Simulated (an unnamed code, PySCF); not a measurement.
# C2H9B2P: results and run times by method

C2H9B2P (SMILES BC=C[BH2-][PH3+]) has 14 atoms, and is taken here as neutral and with spin multiplicity 1. A run at the CCSD(T)/6-31G* level (92 basis functions) took 45 s in PySCF, on 1 thread of an Intel Xeon at 2.7 GHz.

Neighbour distances include: B–P 1.93 Å, C–C 1.35 Å, B–C 1.52 to 1.59 Å, P–H 1.38 to 1.39 Å. Single points, run with PySCF 2.14.0. Hardware for each run: 1 thread of an Intel Xeon at 2.7 GHz.

| Method | Basis | Energy (hartree) | Correlation energy (hartree) | HOMO–LUMO gap (eV) | Dipole (D) | Wall time | Notes |
| --- | --- | --- | --- | --- | --- | --- | --- |
| PBE | 6-311+G** (172 functions) | −472.28140 | – | 3.75 | 3.14 | 3.1 min | also forces |
| HF | def2-SVP (119 functions) | −470.81322 | – | 11.58 | 3.55 | 34 s | also forces |
| B3LYP | 6-31G* (97 functions) | −472.62347 | – | 5.40 | 3.06 | 68 s | Cartesian functions; also forces |
| PBE0 | def2-SVP (119 functions) | −472.10331 | – | 5.73 | 3.28 | 1.7 min | also forces |
| MP2 | 6-31G** (119 functions) | −471.57640 | −0.57622 | – | – | 70 s | 9 frozen orbitals; also forces |
| CCSD(T) | 6-31G* (92 functions) | −471.58967 | −0.60406 | – | – | 45 s | 9 frozen orbitals |

With matching settings and hardware, PBE0/def2-SVP took about 3.1 times as long as HF/def2-SVP. No ratio to HF/def2-SVP is drawn for B3LYP/6-31G*, MP2/6-31G** or CCSD(T)/6-31G*, since the runs differ in settings.

Another geometry was used too. Neighbour distances include: B–P 1.93 Å, C–C 1.35 Å, B–C 1.53 to 1.60 Å, P–H 1.39 Å. Single point, run with the unnamed code. Settings: def2-SVP (119 functions); no search from other starts. r²SCAN-D4 result: energy −472.28430 hartree.

The CCSD(T)/6-31G* run was launched with `OMP_NUM_THREADS=1 python input.py`.

Each time is the wall time of a single run on a host shared with other jobs, which makes it rough. The results hold for the settings shown, and need not be converged.
